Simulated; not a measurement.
# PdH2 at 9 levels of theory: results, times and hardware

PdH2 has 3 atoms, and is taken here as neutral and with spin multiplicity 3, which need not be its ground state. A run at the CCSDT(Q)/def2-TZVPP level (84 basis functions) took 37 s, on one NVIDIA H100 GPU and 2 threads of an AMD EPYC 7R13 (Zen 3). Every run below took under a minute.

Neighbour distances: Pd–H 1.51 Å. Single points, computed with an electronic-structure code. Settings: def2-TZVPP (84 functions); unrestricted; core potential.

| Method | Energy (hartree) | Correlation energy (hartree) | Dipole (D) | Wall time | Hardware | Notes |
| --- | --- | --- | --- | --- | --- | --- |
| PBE | −128.98856 | – | – | 9.0 s | 1 thread, AMD EPYC 7R13 (Zen 3) |  |
| r²SCAN | −129.01702 | – | 2.21 | 18 s | 1 thread, AMD EPYC 7R13 (Zen 3) | also forces |
| HF | −128.07156 | – | – | 6.0 s | 1 thread, AMD EPYC 7R13 (Zen 3) |  |
| B3LYP | −129.02129 | – | – | 4.6 s | 1 thread, AMD EPYC 7R13 (Zen 3) |  |
| CAM-B3LYP | −128.92823 | – | – | 5.5 s | 1 thread, AMD EPYC 7R13 (Zen 3) |  |
| PBE0 | −128.95786 | – | 2.34 | 2.7 s | 1 thread, AMD EPYC 7R13 (Zen 3) | also forces |
| B2PLYP | −128.78405 | – | – | 5.5 s | 1 thread, AMD EPYC 7R13 (Zen 3) | 4 frozen orbitals |
| RPA@PBE | −128.61541 | −0.57040 | – | 12 s | 1 thread, AMD EPYC 7R13 (Zen 3) | 4 frozen orbitals |
| CCSDT(Q) | −128.46402 | −0.39245 | – | 37 s | 1 × NVIDIA H100 + 2 threads, AMD EPYC 7R13 (Zen 3) | 4 frozen orbitals |

No ratio to PBE is drawn for the higher levels, because of different hardware or settings or searches for a lower state.

The CCSDT(Q) run was launched with `dft run in.yaml --threads 2 --pin off --events-out ev --progress --plain --max-ram 16896MiB --backend cuda --devices 0, --max-vram 18GiB`.

Each time is the wall time of a single run on a shared host, where other jobs can slow it. Other jobs may have used the GPU too. The program was a development build of December 2026, and later builds may differ in speed. Unless noted, its times include a search for a lower state from other starts. Results belong to these settings; their convergence is not shown here.
